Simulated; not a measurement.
# Si5 at 6 levels of theory: results, times and hardware

Si5 has 5 atoms, and is taken here as neutral and with spin multiplicity 1. A run at the CCSD(T)/def2-TZVPP level (210 basis functions) needed 29 s, on 4 threads of an Arm Neoverse V2, building on an earlier run. Every run below took under a minute.

Neighbour distances: Si–Si 2.24 to 2.39 Å. Single points, run with an electronic-structure code. Settings: no search from other starts; started from an earlier run. Hardware for each run: 4 threads of an Arm Neoverse V2.
- PBE-D4 (def2-TZVP, 185 functions; also forces): 2.0 s; energy −1446.70703 hartree, HOMO–LUMO gap 0.74 eV, dipole 0.53 D
- r²SCAN-D4 (def2-TZVP, 185 functions): 4.2 s; energy −1447.27681 hartree, HOMO–LUMO gap 0.89 eV
- B3LYP-D4 (def2-TZVP, 185 functions): 2.8 s; energy −1447.49433 hartree, HOMO–LUMO gap 1.68 eV
- BHLYP-D4 (def2-TZVP, 185 functions): 2.8 s; energy −1447.38291 hartree, HOMO–LUMO gap 3.21 eV
- PBE0-D4 (def2-TZVP, 185 functions): 3.7 s; energy −1446.81067 hartree, HOMO–LUMO gap 1.98 eV
- CCSD(T) (def2-TZVPP, 210 functions; 25 frozen orbitals): 29 s; energy −1445.16114 hartree, correlation energy −0.63413 hartree

No ratio to PBE-D4/def2-TZVP is drawn for the higher levels, since the runs differ in settings.

The CCSD(T)/def2-TZVPP run was launched with `dft run in.yaml --threads 4 --pin off --events-out ev --progress --plain --max-ram 4787MiB`.

Each time is the wall time of a single run on a host shared with other jobs, which makes it rough. The program was a development build of December 2026, and later builds may differ in speed. The results hold for the settings shown, and need not be converged.
